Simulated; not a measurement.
NH3SO at 3 levels of theory: results, times and hardware

NH3SO (SMILES NSO) has 6 atoms, and is taken here as neutral and with spin multiplicity 1. A run at the CCSD(T)/def2-TZVPP level (146 basis functions) finished in 29 s, on 1 thread of an Arm Neoverse V2.

Neighbour distances: S–O 1.68 Å, N–S 1.65 Å, O–H 0.97 Å, N–H 1.02 Å. Single points, run with an electronic-structure code. Each one ran with 1 thread of an Arm Neoverse V2.

Method   Basis                       Energy (hartree)  Correlation energy (hartree)  HOMO–LUMO gap (eV)  Dipole (D)  Wall time  Notes
PBE0     def2-TZVPD (150 functions)  −529.74102        –                             6.44                2.41        3.6 s      also forces
CCSD(T)  def2-TZVPP (146 functions)  −529.31414        −0.68585                      –                   –           29 s       7 frozen orbitals

No cost ratio is given, since the runs differ in settings.

Another geometry was used too. Neighbour distances: S–O 1.65 Å, N–S 1.68 Å, O–H 0.96 Å, N–H 1.01 Å. Single point, run with an electronic-structure code. Settings: def2-SVP (61 functions); no search from other starts. r²SCAN-D4 took 1.1 s on 1 thread of an Arm Neoverse V2. Result: energy −529.60694 hartree.

The CCSD(T)/def2-TZVPP run was launched with:
    dft run input.yaml --threads 1 --pin off --max-ram 2610MiB --events-out events.jsonl --progress --plain --runs-dir runs

Times are wall-clock times, each measured once on a host shared with other jobs, which makes it rough. The times of the program are those of a development build of December 2026. Unless noted, its times include a search for a lower state from other starts. Results belong to these settings; their convergence is not shown here.
